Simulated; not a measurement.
The cost of calculations on C4H8Cl2N2O2W

C4H8Cl2N2O2W has 19 atoms, and is taken here with a charge of +1 and with spin multiplicity 2. A run at the PBE0-D4/def2-TZVP level (410 basis functions) finished in 1.7 min, on 4 threads of an Arm Neoverse V2.

Neighbour distances include: W–Cl 2.37 Å, W–O 1.73 Å, W–N 2.42 Å, C–N 1.29 to 1.44 Å. Single points, computed with an electronic-structure code. Settings: def2-TZVP (410 functions); unrestricted; no search from other starts; core potential. Each run used 4 threads of an Arm Neoverse V2.

Method     Energy (hartree)  Wall time  Notes
PBE-D4     −1403.98903       63 s       started from an earlier run
revPBE-D4  −1404.62688       65 s       started from an earlier run
PBE0-D4    −1403.97254       1.7 min

No ratio to PBE-D4 is drawn for PBE0-D4, since the runs differ in settings.

The PBE0-D4 run was launched with:
    dft run in.yaml --threads 4 --pin off --events-out ev --progress --plain --max-ram 6963MiB

Each time is the wall time of a single run on a shared host, where other jobs can slow it. The program was a development build of December 2026, and later builds may differ in speed. Results belong to these settings; their convergence is not shown here.
